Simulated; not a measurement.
Pb3F6 at 9 levels of theory: results, times and hardware

Pb3F6 has 9 atoms, and is taken here as neutral and with spin multiplicity 1. A run at the CCSD(T)/def2-SVP level (162 basis functions) took 4.7 min, on 4 threads of an Arm Neoverse N1, building on an earlier run. Every run below took under five minutes.

Neighbour distances: Pb–Pb 3.63 Å, Pb–F 2.28 to 2.29 Å. Single points, run with an electronic-structure code. Settings: no search from other starts; core potential; started from an earlier run. Each one ran with 4 threads of an Arm Neoverse N1.

Method     Basis                      Energy (hartree)  Correlation energy (hartree)  HOMO–LUMO gap (eV)  Wall time  Notes
PBE-D4     def2-TZVP (336 functions)  −1177.88859       –                             5.20                10 s
r²SCAN-D4  def2-TZVP (336 functions)  −1178.37999       –                             5.90                25 s       also forces
PBE0-D4    def2-TZVP (336 functions)  −1177.75656       –                             7.27                26 s
ωB97M-V    def2-TZVP (336 functions)  −1177.97950       –                             10.99               53 s
ωB97X-V    def2-TZVP (336 functions)  −1178.04026       –                             11.27               45 s
B2PLYP     def2-TZVP (336 functions)  −1177.34470       –                             –                   44 s       18 frozen orbitals
MP2        def2-TZVP (336 functions)  −1175.46176       −2.73845                      –                   39 s       18 frozen orbitals
RPA@PBE    def2-TZVP (336 functions)  −1176.30492       −3.76051                      –                   45 s       18 frozen orbitals
CCSD(T)    def2-SVP (162 functions)   −1173.42588       −1.46383                      –                   4.7 min    18 frozen orbitals

No ratio to PBE-D4/def2-TZVP is drawn for the higher levels, because of different settings or a start from an earlier run.

The CCSD(T)/def2-SVP run was launched with:
    dft run in.yaml --threads 4 --pin off --events-out ev --progress --plain --max-ram 8704MiB

Each time is the wall time of a single run on a shared host, where other jobs can slow it. The times of the program are those of a development build of December 2026. Results belong to these settings; their convergence is not shown here.
